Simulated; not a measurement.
# C2H12Si3: results and run times by method

C2H12Si3 (SMILES [SiH3]C[SiH2]C[SiH3]) has 17 atoms, and is taken here as neutral and with spin multiplicity 1. A run at the MP2/def2-TZVPP level (356 basis functions) finished in 16 s, on 2 threads of an Intel Xeon Platinum 8259CL (Cascade Lake).

Neighbour distances at the start: Si–C 1.89 to 1.90 Å, Si–H 1.51 Å, C–H 1.11 Å. Geometry optimisations, run with an electronic-structure code.

| Method | Basis | Energy (hartree) | Dipole (D) | Wall time | Hardware |
| --- | --- | --- | --- | --- | --- |
| PBE-D4 | def2-SVP (142 functions) | −951.00662 | 0.28 | 17 s | 4 threads, Intel Xeon Platinum 8259CL (Cascade Lake) |
| r²SCAN-D4 | def2-TZVP (245 functions) | −951.84518 | 0.27 | 85 s | 4 threads, Arm Neoverse N1 |
| HF | 6-31G* (111 functions) | −949.47803 | 0.18 | 38 s | 4 threads, Intel Xeon Platinum 8259CL (Cascade Lake) |
| B3LYP-D4 | def2-TZVP (245 functions) | −952.07838 | 0.27 | 76 s | 4 threads, Arm Neoverse N1 |
| PBE0-D4 | def2-TZVP (245 functions) | −951.51542 | 0.26 | 85 s | 4 threads, Arm Neoverse N1 |

No ratio to PBE-D4/def2-SVP is drawn for r²SCAN-D4/def2-TZVP, B3LYP-D4/def2-TZVP or PBE0-D4/def2-TZVP, since the runs differ in hardware and settings.

Neighbour distances: Si–C 1.89 to 1.90 Å, Si–H 1.51 Å, C–H 1.11 Å. Single points, run with an electronic-structure code. Hardware for each run: 2 threads of an Intel Xeon Platinum 8259CL (Cascade Lake).

| Method | Basis | Energy (hartree) | Correlation energy (hartree) | Wall time | Notes |
| --- | --- | --- | --- | --- | --- |
| MP2 | def2-TZVPP (356 functions) | −950.34048 | −0.74331 | 16 s | 17 frozen orbitals |
| CCSD(T) | def2-SVP (142 functions) | −949.91059 | −0.70852 | 26 s | 17 frozen orbitals |

No ratio is drawn from the two times, since the runs differ in settings.

The MP2/def2-TZVPP run was launched with `dft run input.yaml --threads 2 --pin off --max-ram 5220MiB --events-out events.jsonl --progress --plain --runs-dir runs`.

Each time is the wall time of a single run on a shared host, where other jobs can slow it. The times of the program are those of a development build of December 2026. Unless noted, its times include a search for a lower state from other starts. Results belong to these settings; their convergence is not shown here.
